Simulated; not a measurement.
# BaAg2 at 2 levels of theory: results, times and hardware

The system is a periodic cell of composition BaAg2. A relaxation of cell and atoms at the r²SCAN level (6 atoms, 10×10×10 k mesh) finished in 12 min, on 1 thread of an Arm Neoverse V1.

Starting cell: 6 atoms, edges of 6.561 Å, angles of 136.6°, 95.4° and 100.3°, 30.01 Å³ per atom. Relaxations of cell and atoms, computed with an electronic-structure code. Settings: a 10×10×10 k mesh; no spin polarisation. Each one ran with 1 thread of an Arm Neoverse V1.

| Method | Basis | Relaxed volume (Å³/atom) | Gap (eV) | Wall time |
| --- | --- | --- | --- | --- |
| PBE | PAW, 420 eV | 30.58 | none | 6.1 min |
| r²SCAN | PAW, 500 eV | 29.82 | none | 12 min |

No ratio is drawn from the two times, since the runs differ in settings.

The r²SCAN run was launched with `dft run input.yaml --threads 1 --pin off --max-ram 2560MiB --backend cpu --events-out ev --progress --plain --runs-dir out`.

Each time is the wall time of a single run on a host shared with other jobs, which makes it rough. The program was a development build of December 2026, and later builds may differ in speed. Results belong to these settings; their convergence is not shown here.
